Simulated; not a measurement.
# What PBE and PBE0 cost for CH5ISn

CH5ISn has 8 atoms, and is taken here as neutral and with spin multiplicity 3, which need not be its ground state. A run at the PBE0-D4/def2-TZVP level (161 basis functions) needed 15 s, on 4 threads of an Arm Neoverse V2. Every run below took under a minute.

Neighbour distances: Sn–I 2.71 Å, Sn–C 2.14 Å, Sn–H 1.71 Å, C–H 1.10 Å. Single points, computed with an electronic-structure code. Settings: def2-TZVP (161 functions); unrestricted; no search from other starts; core potential. Hardware for each run: 4 threads of an Arm Neoverse V2.
- PBE-D4 (started from an earlier run): 6.5 s; energy −552.93105 hartree
- r²SCAN-D4 (started from an earlier run): 16 s; energy −553.17199 hartree
- PBE0-D4: 15 s; energy −552.97020 hartree

No ratio to PBE-D4 is drawn for r²SCAN-D4 or PBE0-D4, because of different settings or a start from an earlier run.

The PBE0-D4 run was launched with `dft run in.yaml --threads 4 --pin off --events-out ev --progress --plain --max-ram 3916MiB`.

Each time is the wall time of a single run on a host shared with other jobs, which makes it rough. The program was a development build of December 2026, and later builds may differ in speed. Results belong to these settings; their convergence is not shown here.
